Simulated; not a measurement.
# How long does r²SCAN take for C5H6B2O?

C5H6B2O (SMILES BC1=CBC(C=O)=C1) has 14 atoms, and is taken here as neutral and with spin multiplicity 1. A run at the r²SCAN-D4/def2-SVP level (142 basis functions) needed 2.4 s, on 2 threads of an Intel Xeon Platinum 8488C (Sapphire Rapids). Every run below took under ten seconds.

Neighbour distances include: C–O 1.21 Å, C–C 1.35 to 1.49 Å, B–C 1.54 to 1.58 Å, C–H 1.08 to 1.11 Å. Single points, run with an electronic-structure code. Each one ran with 2 threads of an Intel Xeon Platinum 8488C (Sapphire Rapids).

| Method | Basis | Energy (hartree) | HOMO–LUMO gap (eV) | Wall time | Notes |
| --- | --- | --- | --- | --- | --- |
| r²SCAN-D4 | def2-SVP (142 functions) | −318.54061 | 0.95 | 2.4 s | no search from other starts |
| HF | STO-3G (46 functions) | −312.99712 | – | 0.34 s |  |

No cost ratio is given, since the runs differ in settings.

The r²SCAN-D4/def2-SVP run was launched with `dft run input.yaml --threads 2 --pin off --max-ram 5220MiB --events-out events.jsonl --progress --plain --runs-dir runs`.

Times are wall-clock times, each measured once on a host shared with other jobs, which makes it rough. The program was a development build of December 2026, and later builds may differ in speed. Unless noted, its times include a search for a lower state from other starts. Results belong to these settings; their convergence is not shown here.
